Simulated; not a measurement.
# What r²SCAN and CCSD(T) cost for C5H8OSi

C5H8OSi (SMILES OC1=CC([SiH3])C=C1) has 15 atoms, and is taken here as neutral and with spin multiplicity 1. A run at the CCSD(T)/def2-SVP level (142 basis functions) took 14 s, on 2 threads of an Intel Xeon 6975P-C (Granite Rapids). Every run below took under a minute.

Neighbour distances include: Si–C 1.92 Å, C–O 1.35 Å, C–C 1.36 to 1.50 Å, Si–H 1.49 Å. Single points, run with an electronic-structure code. Each run used 2 threads of an Intel Xeon 6975P-C (Granite Rapids).

| Method | Basis | Energy (hartree) | Correlation energy (hartree) | Wall time | Notes |
| --- | --- | --- | --- | --- | --- |
| MP2 | def2-TZVPP (340 functions) | −559.03240 | −1.16674 | 11 s | 11 frozen orbitals |
| CCSD(T) | def2-SVP (142 functions) | −558.50378 | −1.04417 | 14 s | 11 frozen orbitals |

No cost ratio is given, since the runs differ in settings.

Another geometry was used too. Neighbour distances include: Si–C 1.92 Å, C–O 1.36 Å, C–C 1.35 to 1.48 Å, Si–H 1.46 to 1.47 Å. Single point, run with an electronic-structure code. Settings: def2-SVP (142 functions); no search from other starts. r²SCAN-D4 took 1.6 s on 2 threads of an Intel Xeon 6975P-C (Granite Rapids). Result: energy −559.55222 hartree, HOMO–LUMO gap 4.11 eV.

The CCSD(T)/def2-SVP run was launched with `dft run input.yaml --threads 2 --pin off --max-ram 5220MiB --events-out events.jsonl --progress --plain --runs-dir runs`.

Each time is the wall time of a single run on a host shared with other jobs, which makes it rough. The times of the program are those of a development build of December 2026. Unless noted, its times include a search for a lower state from other starts. The results hold for the settings shown, and need not be converged.
